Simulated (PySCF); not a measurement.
C6H11PSi at 2 levels of theory: results, times and hardware

C6H11PSi (SMILES Cc1cc([SiH3])c(C)[pH]1) has 19 atoms, and is taken here as neutral and with spin multiplicity 1. An NMR calculation at the PBE0/pcSseg-1 level (205 basis functions) needed 31 s in PySCF, on 1 thread of an Arm Neoverse V2. Every run below took under five minutes.

Neighbour distances include: C–P 1.82 Å, Si–C 1.88 Å, C–C 1.36 to 1.49 Å, P–H 1.43 Å. TDDFT calculation with polarisability, computed with PySCF 2.14.0 (with in-house routines). Settings: def2-SVPD (256 functions); density fitting; continuum solvent, benzene. CAM-B3LYP (6 singlets) took 61 s on 1 thread of an Arm Neoverse V2. Result: lowest singlet excitation 4.29 eV, HOMO–LUMO gap 7.31 eV.

The geometry is the same as above. NMR calculation, computed with PySCF 2.14.0 (with in-house routines). Settings: pcSseg-1 (205 functions); density fitting; continuum solvent, chloroform. PBE0 took 31 s on 1 thread of an Arm Neoverse V2. Result: mean C shielding 75.4 ppm, mean H shielding 27.66 ppm, HOMO–LUMO gap 5.06 eV.

Each time is the wall time of a single run on a host shared with other jobs, which makes it rough. The results hold for the settings shown, and need not be converged.
